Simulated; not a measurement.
# YCo3N4 at 2 levels of theory: results, times and hardware

The system is a crystal of composition YCo3N4. A run at the r²SCAN level (8 atoms, 8×8×8 k mesh) finished in 23 s, on 1 thread of an Intel Xeon 6975P-C (Granite Rapids).

Cell: 8 atoms, space group P-43m, edges of 4.481 Å, angles of 90°, 11.25 Å³ per atom. Single points with forces and stress, run with an electronic-structure code. Settings: an 8×8×8 k mesh; no spin polarisation. Each run used 1 thread of an Intel Xeon 6975P-C (Granite Rapids).
- PBE (plane waves to 420 eV with PAW; also bands on a path, DOS, Bader charges and populations): 2.0 min; no gap, pressure 0.0 GPa, largest force 0.000 eV/Å
- r²SCAN (plane waves to 500 eV with PAW): 23 s; no gap, pressure −4.1 GPa, largest force 0.086 eV/Å

No ratio is drawn from the two times, since the runs differ in settings.

The r²SCAN run was launched with `dft run input.yaml --threads 1 --pin off --max-ram 2560MiB --backend cpu --events-out ev --progress --plain --runs-dir out`.

Each time is the wall time of a single run on a host shared with other jobs, which makes it rough. The times of the program are those of a development build of December 2026. Results belong to these settings; their convergence is not shown here.
